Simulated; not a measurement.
# Timings for Zn31GeS32: PBEsol and HSE06

The system is a supercell of composition Zn31GeS32 with a charge of +2 per cell. A run at the HSE06 level (64 atoms, 1×1×1 shifted k mesh) needed 34 s, on one NVIDIA GB300 GPU and 8 threads of an Arm Neoverse V2. Every run below took under a minute.

Cell: 64 atoms, edges of 10.713 Å, angles of 90°, 19.21 Å³ per atom. Single point with forces, populations and analysis of states, computed with an electronic-structure code. Settings: plane waves to 420 eV with PAW; a 1×1×1 shifted k mesh; no spin polarisation; symmetry off. HSE06 took 34 s on one NVIDIA GB300 GPU and 8 threads of an Arm Neoverse V2. Result: gap 2.96 eV, largest force 0.413 eV/Å.

Starting cell: 64 atoms, edges of 10.713 Å, angles of 90°, 19.21 Å³ per atom. Its atoms' positions may differ from those above. Relaxation of the atoms, run with an electronic-structure code. Further output: populations. Settings: plane waves to 420 eV with PAW; a 1×1×1 shifted k mesh; no spin polarisation; symmetry off. PBEsol took 7.2 s on one NVIDIA GB300 GPU and 8 threads of an Arm Neoverse V2. Result: gap 1.82 eV.

The HSE06 run was launched with `dft run in.yaml --threads 8 --pin off --max-ram 118750MiB --runs-dir r --events-out ev --progress --plain --backend cuda --devices 0,`.

Each time is the wall time of a single run on a host shared with other jobs, which makes it rough. Other jobs may have used the GPU too. The program was a development build of December 2026, and later builds may differ in speed. Gaps lie between the cell's highest filled and lowest empty level on the k mesh. Results belong to these settings; their convergence is not shown here.
